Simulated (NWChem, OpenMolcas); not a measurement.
# How long does B3LYP take for VF4?

VF4 (SMILES [F][V-2]([F])([F])[F]) has 5 atoms, and is taken here with a charge of −2 and with spin multiplicity 4, which need not be its ground state. A run at the B3LYP/6-31G* level (99 basis functions) needed 3.5 min in NWChem, on 1 thread of an Intel Xeon at 2.6 GHz (Ice Lake).

Neighbour distances: V–F 2.03 Å. Single point with forces, run with NWChem 7.3.0. Settings: 6-31G* (99 functions); unrestricted; Cartesian functions. B3LYP took 3.5 min on 1 thread of an Intel Xeon at 2.6 GHz (Ice Lake). Result: energy −1343.35599 hartree.

The highest filled level lies above zero in at least one run, where the extra charge is then held only by the finite basis.

The geometry is the same as above. Single point, run with OpenMolcas 26.06. Settings: ANO-RCC-MB (38 functions); restricted open-shell; DKH2; HF. Result: energy −1346.28889 hartree.

The B3LYP/6-31G* run was launched with `nwchem job.nw > job.out`.

Times are wall-clock times, each measured once on a shared host, where other jobs can slow it. Results belong to these settings; their convergence is not shown here.
